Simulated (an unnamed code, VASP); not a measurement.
What PBE and r²SCAN cost for SrP2H4O6

The system is a periodic cell of composition SrP2H4O6. A run at the r²SCAN level (26 atoms, 4×4×3 k mesh) finished in 58 s in the unnamed code, on 1 thread of an AMD EPYC 9R45 (Zen 5).

Cell: 26 atoms, space group P-1, edges of 5.878, 7.248 and 8.249 Å, angles of 98°, 104.3° and 106.4°, 12.24 Å³ per atom. Single points with forces, stress, populations and field gradients, run with the unnamed code. Settings: a 4×4×3 k mesh; no spin polarisation. Each one ran with 1 thread of an AMD EPYC 9R45 (Zen 5).

Method  Basis        Gap (eV)  Pressure (GPa)  Largest force (eV/Å)  Wall time
PBE     PAW, 420 eV  6.50      0.4             0.167                 25 s
r²SCAN  PAW, 500 eV  7.11      −3.5            0.685                 58 s

No cost ratio is given, since the runs differ in settings.

The cell is the same as above. Single point with forces, stress and field gradients, computed with VASP 6.6.1. Settings: plane waves to 520 eV with PAW (H, O, P, Sr_sv); a 4×4×3 k mesh; no spin polarisation. r²SCAN result: gap 7.09 eV, pressure −4.0 GPa, largest force 0.834 eV/Å.

The forces show that the atoms are well away from equilibrium.

The r²SCAN (unnamed code) run was launched with:
    dft run input.yaml --threads 1 --pin off --max-ram 2560MiB --backend cpu --events-out ev --progress --plain --runs-dir out

Times are wall-clock times, each measured once on a host shared with other jobs, which makes it rough. The times of the unnamed code are those of a development build of December 2026. Gaps are read on the k mesh, which can miss the band edges. Results belong to these settings; their convergence is not shown here.
